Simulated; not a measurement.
# AlBGeH4 at 2 levels of theory: results, times and hardware

AlBGeH4 (SMILES [BH2][Ge][AlH2]) has 7 atoms, and is taken here as neutral and with spin multiplicity 3, which need not be its ground state. A run at the r²SCAN-D4/def2-SVP level (84 basis functions) finished in 5.7 s, on 1 thread of an Arm Neoverse V1. Every run below took under ten seconds.

Neighbour distances: Al–Ge 2.44 Å, B–Ge 2.00 Å, Al–H 1.57 Å, B–H 1.17 to 1.18 Å. Single points, computed with an electronic-structure code. Settings: unrestricted. Hardware for each run: 1 thread of an Arm Neoverse V1.

| Method | Basis | Energy (hartree) | Wall time | Notes |
| --- | --- | --- | --- | --- |
| r²SCAN-D4 | def2-SVP (84 functions) | −2346.17556 | 5.7 s | no search from other starts |
| HF | STO-3G (36 functions) | −2317.38298 | 0.36 s |  |

No cost ratio is given, since the runs differ in settings.

The r²SCAN-D4/def2-SVP run was launched with `dft run input.yaml --threads 1 --pin off --max-ram 2610MiB --events-out events.jsonl --progress --plain --runs-dir runs`.

Each time is the wall time of a single run on a shared host, where other jobs can slow it. The times of the program are those of a development build of December 2026. Unless noted, its times include a search for a lower state from other starts. The results hold for the settings shown, and need not be converged.
